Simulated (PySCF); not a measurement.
# Timings for C5H8FNO: BLYP, PBE0 and more

C5H8FNO (SMILES O=CNC1CCC1F) has 16 atoms, and is taken here as neutral and with spin multiplicity 1. An NMR calculation at the PBE0/pcSseg-1 level (176 basis functions) took 32 s in PySCF, on 1 thread of an Intel Xeon Platinum 8375C (Ice Lake).

Neighbour distances include: C–F 1.37 Å, C–O 1.20 Å, C–N 1.35 to 1.43 Å, C–C 1.53 to 1.54 Å. NMR calculations, run with PySCF 2.14.0 (with in-house routines). Settings: density fitting. Hardware for each run: 1 thread of an Intel Xeon Platinum 8375C (Ice Lake).
- BLYP (ANO-RCC-VDZP, 152 functions; continuum solvent, cyclohexane; also field gradients): 34 s; mean C shielding 113.2 ppm, mean H shielding 27.82 ppm, HOMO–LUMO gap 5.38 eV
- BHandHLYP (IGLO-II, 224 functions): 30 s; mean C shielding 117.9 ppm, mean H shielding 28.58 ppm, HOMO–LUMO gap 10.17 eV
- PBE0 (pcSseg-1, 176 functions; also field gradients): 32 s; mean C shielding 116.1 ppm, mean H shielding 27.88 ppm, HOMO–LUMO gap 8.21 eV

No ratio to BLYP/ANO-RCC-VDZP is drawn for BHandHLYP/IGLO-II or PBE0/pcSseg-1, since the runs differ in settings.

Times are wall-clock times, each measured once on a shared host, where other jobs can slow it. Results belong to these settings; their convergence is not shown here.
